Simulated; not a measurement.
# What r²SCAN and PBE0 cost for CH7SeSi

CH7SeSi (SMILES C[SiH2][SeH2+]) has 10 atoms, and is taken here with a charge of +1 and with spin multiplicity 3, which need not be its ground state. A run at the PBE0/def2-TZVPD level (200 basis functions) finished in 58 s, on 2 threads of an Arm Neoverse V1.

Neighbour distances include: Si–Se 2.45 Å, Si–C 1.85 Å, Se–H 1.48 Å, Si–H 1.48 Å. Single point, run with an electronic-structure code. Settings: def2-TZVPD (200 functions); unrestricted. PBE0 took 58 s on 2 threads of an Arm Neoverse V1. Result: energy −2732.43055 hartree.

Another geometry was used too. Neighbour distances include: Si–Se 2.56 Å, Si–C 1.89 Å, Se–H 1.45 Å, Si–H 1.46 Å. Single point, computed with an electronic-structure code. Settings: def2-SVP (99 functions); unrestricted; no search from other starts. r²SCAN-D4 took 3.9 s on 2 threads of an Arm Neoverse V1. Result: energy −2732.40156 hartree.

The PBE0/def2-TZVPD run was launched with `dft run input.yaml --threads 2 --pin off --max-ram 4350MiB --events-out events.jsonl --progress --plain --runs-dir runs`.

Each time is the wall time of a single run on a host shared with other jobs, which makes it rough. The times of the program are those of a development build of December 2026. Unless noted, its times include a search for a lower state from other starts. Results belong to these settings; their convergence is not shown here.
